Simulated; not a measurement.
Hf32O65: results and run times by method

The system is a supercell of composition Hf32O65. A run at the HSE06 level (97 atoms, 1×1×1 shifted k mesh) took 52 s, on one NVIDIA GB200 GPU and 8 threads of an Arm Neoverse V2. Every run below took under five minutes.

Cell: 97 atoms, edges of 10.192, 10.353 and 10.541 Å, angles of 90°, 99.6° and 90°, 11.31 Å³ per atom. Single points with forces, populations and analysis of states, computed with an electronic-structure code. Settings: a 1×1×1 shifted k mesh; no spin polarisation; symmetry off.

Method  Basis        Gap (eV)  Largest force (eV/Å)  Wall time  Hardware
PBE     PAW, 420 eV  4.02      0.370                 6.2 s      1 × NVIDIA H100 + 4 threads, AMD EPYC 7R13 (Zen 3)
r²SCAN  PAW, 500 eV  4.59      0.113                 9.6 s      1 × NVIDIA H100 + 4 threads, AMD EPYC 7R13 (Zen 3)
HSE06   PAW, 420 eV  5.91      0.709                 52 s       1 × NVIDIA GB200 + 8 threads, Arm Neoverse V2
PBE0    PAW, 420 eV  6.68      0.706                 1.7 min    1 × NVIDIA H100 + 4 threads, AMD EPYC 7R13 (Zen 3)

No ratio to PBE is drawn for r²SCAN, HSE06 or PBE0, because of different hardware or settings or a GPU on a shared host. From PBE to HSE06 the gap goes from 4.02 to 5.91 eV.

Another structure of this composition, at the start: 97 atoms, edges of 10.457, 10.035 and 10.083 Å, angles of 90°, 10.91 Å³ per atom. Relaxation of the atoms, computed with an electronic-structure code. Further output: populations and analysis of states. Settings: plane waves to 420 eV with PAW; a 1×1×1 shifted k mesh; no spin polarisation; symmetry off. HSE06 took 1.8 min on one NVIDIA GB200 GPU and 8 threads of an Arm Neoverse V2. Result: gap 6.07 eV.

The HSE06 (single point) run was launched with:
    dft run in.yaml --threads 8 --pin off --max-ram 118750MiB --runs-dir r --events-out ev --progress --plain --backend cuda --devices 0, --max-vram 170GiB

Times are wall-clock times, each measured once on a shared host, where other jobs can slow it. Other jobs may have used the GPU too. The program was a development build of December 2026, and later builds may differ in speed. Gaps lie between the cell's highest filled and lowest empty level on the k mesh. Results belong to these settings; their convergence is not shown here.
